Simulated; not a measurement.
Timings for Cd16Se10S6: PBEsol and HSE06

The system is an interface cell of composition Cd16Se10S6. A run at the HSE06 level (32 atoms, 3×4×1 k mesh) took 83 s, on one NVIDIA H100 GPU and 4 threads of an AMD EPYC 7R13 (Zen 3). Every run below took under five minutes.

Cell: 32 atoms, edges of 6.711, 4.124 and 30.256 Å, angles of 90°. Single point with forces, populations and analysis of states, computed with an electronic-structure code. Settings: plane waves to 420 eV with PAW; a 3×4×1 k mesh; no spin polarisation. HSE06 took 83 s on one NVIDIA H100 GPU and 4 threads of an AMD EPYC 7R13 (Zen 3). Result: gap 1.61 eV, largest force 0.024 eV/Å.

Another structure of this composition, at the start: 32 atoms, edges of 6.711, 4.124 and 29.923 Å, angles of 90°. Relaxation of the atoms and part of the cell, run with an electronic-structure code. Further output: populations. Settings: plane waves to 420 eV with PAW; a 4×6×1 k mesh; no spin polarisation. PBEsol took 21 s on one NVIDIA H100 GPU and 4 threads of an AMD EPYC 7R13 (Zen 3). Result: gap 0.53 eV.

The HSE06 run was launched with:
    dft run in.yaml --threads 4 --pin off --max-ram 42750MiB --runs-dir r --events-out ev --progress --plain --backend cuda --devices 0, --max-vram 37GiB

Each time is the wall time of a single run on a host shared with other jobs, which makes it rough. Other jobs may have used the GPU too. The times of the program are those of a development build of December 2026. Gaps lie between the cell's highest filled and lowest empty level on the k mesh. The results hold for the settings shown, and need not be converged.
